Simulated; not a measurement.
The cost of calculations on C3HClFN2

C3HClFN2 (SMILES Fc1cc(Cl)[n-]n1) has 8 atoms, and is taken here with a charge of −1 and with spin multiplicity 1. A run at the r²SCAN-D4/def2-SVPD level (158 basis functions) needed 1.8 s, on 4 threads of an Arm Neoverse V2. Every run below took under ten seconds.

Neighbour distances include: C–Cl 1.72 Å, C–F 1.37 Å, N–N 1.34 Å, C–N 1.32 Å. Single points, run with an electronic-structure code. Hardware for each run: 4 threads of an Arm Neoverse V2.

Method     Basis                      Energy (hartree)  Wall time  Notes
r²SCAN-D4  def2-SVPD (158 functions)  −783.93012        1.8 s      no search from other starts
HF         STO-3G (40 functions)      −772.76687        0.12 s

No cost ratio is given, since the runs differ in settings.

The r²SCAN-D4/def2-SVPD run was launched with:
    dft run input.yaml --threads 4 --pin off --max-ram 7830MiB --events-out events.jsonl --progress --plain --runs-dir runs

Each time is the wall time of a single run on a host shared with other jobs, which makes it rough. The times of the program are those of a development build of December 2026. Unless noted, its times include a search for a lower state from other starts. Results belong to these settings; their convergence is not shown here.
